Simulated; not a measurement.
# How long does MP2 take for Pd4?

Pd4 has 4 atoms, and is taken here with a charge of −1 and with spin multiplicity 2. A run at the MP2/def2-TZVPD level (160 basis functions) took 29 s, on 4 threads of an Arm Neoverse V2, building on an earlier run.

Neighbour distances: Pd–Pd 2.59 to 2.60 Å. Single points, run with an electronic-structure code. Settings: def2-TZVPD (160 functions); unrestricted; no search from other starts; core potential; started from an earlier run. Hardware for each run: 4 threads of an Arm Neoverse V2.
- BLYP-D4: 17 s; energy −511.66173 hartree
- PBE-D4 (also forces): 14 s; energy −511.83975 hartree
- B97M-V: 77 s; energy −511.68002 hartree
- r²SCAN-D4: 39 s; energy −511.90376 hartree
- PBE0-D4: 28 s; energy −511.66513 hartree
- MP2 (no frozen orbitals): 29 s; energy −510.12263 hartree, correlation energy −1.97611 hartree

No ratio to PBE-D4 is drawn for the higher levels, since the runs differ in settings. The highest filled level lies above zero in at least one run, where the extra charge is then held only by the finite basis. ⟨S²⟩ of the unrestricted determinant reaches 1.67, against 0.75 for a pure spin state.

The MP2 run was launched with `dft run in.yaml --threads 4 --pin off --events-out ev --progress --plain --max-ram 3916MiB`.

Times are wall-clock times, each measured once on a shared host, where other jobs can slow it. The program was a development build of December 2026, and later builds may differ in speed. The results hold for the settings shown, and need not be converged.
